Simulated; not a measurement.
# What r²SCAN and CCSD(T) cost for C5H4F3N

C5H4F3N (SMILES FC(F)(F)C1=NCC=C1) has 13 atoms, and is taken here as neutral and with spin multiplicity 1. A run at the CCSD(T)/def2-SVP level (146 basis functions) took 49 s, on 4 threads of an Arm Neoverse V1.

Neighbour distances: C–F 1.33 to 1.35 Å, C–N 1.28 to 1.45 Å, C–C 1.35 to 1.51 Å, C–H 1.09 to 1.11 Å. Single points, computed with an electronic-structure code. Each run used 4 threads of an Arm Neoverse V1.
- MP2 (def2-TZVPP, 335 functions; 9 frozen orbitals): 11 s; energy −546.35842 hartree, correlation energy −1.72383 hartree
- CCSD(T) (def2-SVP, 146 functions; 9 frozen orbitals): 49 s; energy −545.42629 hartree, correlation energy −1.44207 hartree

No cost ratio is given, since the runs differ in settings.

Another geometry was used too. Neighbour distances: C–F 1.33 to 1.35 Å, C–N 1.28 to 1.43 Å, C–C 1.34 to 1.50 Å, C–H 1.07 to 1.09 Å. Single point, run with an electronic-structure code. Settings: def2-SVP (146 functions); no search from other starts. r²SCAN-D4 took 2.0 s on 4 threads of an Arm Neoverse V1. Result: energy −546.51858 hartree.

The CCSD(T)/def2-SVP run was launched with `dft run input.yaml --threads 4 --pin off --max-ram 7830MiB --events-out events.jsonl --progress --plain --runs-dir runs`.

Each time is the wall time of a single run on a shared host, where other jobs can slow it. The program was a development build of December 2026, and later builds may differ in speed. Unless noted, its times include a search for a lower state from other starts. Results belong to these settings; their convergence is not shown here.
